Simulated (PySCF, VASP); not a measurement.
# The cost of calculations on TiO2

The system is TiO2 in a periodic box. A run at the G₀W₀@PBE0 level (3 atoms, 1×1×1 k mesh) needed 28 s in PySCF, on 2 threads of an Intel Xeon at 2.7 GHz, building on an earlier run.

Cell: 3 atoms, edges of 11.000 Å, angles of 90°. Single points, run with PySCF 2.14.0. Settings: Gaussian basis 6-31g* (all-electron); a 1×1×1 k mesh; no spin polarisation; integrals read from an earlier run. Each run used 2 threads of an Intel Xeon at 2.7 GHz.

| Method | Gap (eV) | Correlation energy (eV/atom) | Wall time | Notes |
| --- | --- | --- | --- | --- |
| RPA@PBE | – | −9.441 | 32 s | 7 frozen bands; time includes a second solve with a finite-size correction |
| G₀W₀@PBE0 | 7.48 | – | 28 s | 7 frozen bands |

No cost ratio is given, because of a start from an earlier run. The 7.48 eV of G₀W₀@PBE0 is a quasiparticle gap; its starting point has 4.24 eV.

The cell is the same as above. Single point with forces, run with VASP 6.6.1. Settings: plane waves to 520 eV with PAW (O, Ti_sv); a 1×1×1 k mesh; no spin polarisation. AM05 result: gap 0.63 eV, largest force 1.465 eV/Å.

The forces show that the atoms are well away from equilibrium.

The G₀W₀@PBE0 run was launched with `OMP_NUM_THREADS=2 python -u run.py > log`.

Times are wall-clock times, each measured once on a host shared with other jobs, which makes it rough. Gaps lie between the cell's highest filled and lowest empty level on the k mesh. Results belong to these settings; their convergence is not shown here.
